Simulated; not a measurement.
# How long does HSE06 take for CaTlF3?

The system is a crystal of composition CaTlF3. A run at the HSE06 level (5 atoms, 4×4×4 k mesh) needed 24 s, on 4 threads of an Arm Neoverse N1. Every run below took under a minute.

Cell: 5 atoms, space group Pm-3m, edges of 4.443 Å, angles of 90°, 17.54 Å³ per atom. Single points with forces and stress, run with an electronic-structure code. Settings: no spin polarisation.

| Method | Basis | k mesh | Gap (eV) | Pressure (GPa) | Wall time | Hardware | Notes |
| --- | --- | --- | --- | --- | --- | --- | --- |
| PBE | PAW, 420 eV | 6×6×6 | 4.46 | 2.5 | 1.4 s | 2 threads, Arm Neoverse V2 | also bands on a path |
| r²SCAN | PAW, 500 eV | 6×6×6 | 4.94 | 0.0 | 4.1 s | 2 threads, Arm Neoverse V2 | also bands on a path |
| HSE06 | PAW, 420 eV | 4×4×4 | 5.76 | 1.5 | 24 s | 4 threads, Arm Neoverse N1 | also fields on a grid |

No ratio to PBE is drawn for r²SCAN or HSE06, since the runs differ in hardware or settings.

The HSE06 run was launched with `dft run input.yaml --threads 4 --pin off --max-ram 4608MiB --backend cpu --events-out ev --progress --plain --runs-dir out`.

Each time is the wall time of a single run on a host shared with other jobs, which makes it rough. The times of the program are those of a development build of December 2026. Gaps are read on the k mesh, which can miss the band edges. The results hold for the settings shown, and need not be converged.
